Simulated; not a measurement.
# How long does r²SCAN take for Li2MgIn?

The system is a crystal of composition Li2MgIn. A relaxation of cell and atoms at the r²SCAN level (4 atoms, 12×12×12 k mesh) took 60 s, on 1 thread of an Arm Neoverse V1. Every run below took under five minutes.

Starting cell: 4 atoms, space group Fm-3m, edges of 4.694 Å, angles of 60°, 18.28 Å³ per atom. Relaxations of cell and atoms, run with an electronic-structure code. Settings: a 12×12×12 k mesh; no spin polarisation. Each one ran with 1 thread of an Arm Neoverse V1.

| Method | Basis | Relaxed volume (Å³/atom) | Gap (eV) | Wall time |
| --- | --- | --- | --- | --- |
| PBE | PAW, 420 eV | 18.97 | none | 26 s |
| r²SCAN | PAW, 500 eV | 18.58 | none | 60 s |

No ratio is drawn from the two times, since the runs differ in settings.

The r²SCAN run was launched with `dft run input.yaml --threads 1 --pin off --max-ram 2560MiB --backend cpu --events-out ev --progress --plain --runs-dir out`.

Times are wall-clock times, each measured once on a host shared with other jobs, which makes it rough. The times of the program are those of a development build of December 2026. The results hold for the settings shown, and need not be converged.
